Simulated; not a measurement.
Timings for CH2AlBGa: HF and r²SCAN

CH2AlBGa (SMILES [AlH2][C][B][Ga]) has 6 atoms, and is taken here as neutral and with spin multiplicity 2. A run at the r²SCAN-D4/def2-SVP level (88 basis functions) took 2.9 s, on 2 threads of an Intel Xeon at 2.7 GHz.

Neighbour distances: Ga–B 2.20 Å, Al–C 1.92 Å, B–C 1.37 Å, Al–H 1.56 to 1.57 Å. Single points, computed with an electronic-structure code. Settings: unrestricted. Each run used 2 threads of an Intel Xeon at 2.7 GHz.

Method     Basis                    Energy (hartree)  Wall time  Notes
r²SCAN-D4  def2-SVP (88 functions)  −2230.85235       2.9 s      no search from other starts
HF         STO-3G (39 functions)    −2202.77465       12 s

No ratio is drawn from the two times, since the runs differ in settings. ⟨S²⟩ of the unrestricted determinant reaches 2.08, against 0.75 for a pure spin state.

The r²SCAN-D4/def2-SVP run was launched with:
    dft run input.yaml --threads 2 --pin off --max-ram 4350MiB --events-out events.jsonl --progress --plain --runs-dir runs

Times are wall-clock times, each measured once on a shared host, where other jobs can slow it. The program was a development build of December 2026, and later builds may differ in speed. Unless noted, its times include a search for a lower state from other starts. The results hold for the settings shown, and need not be converged.
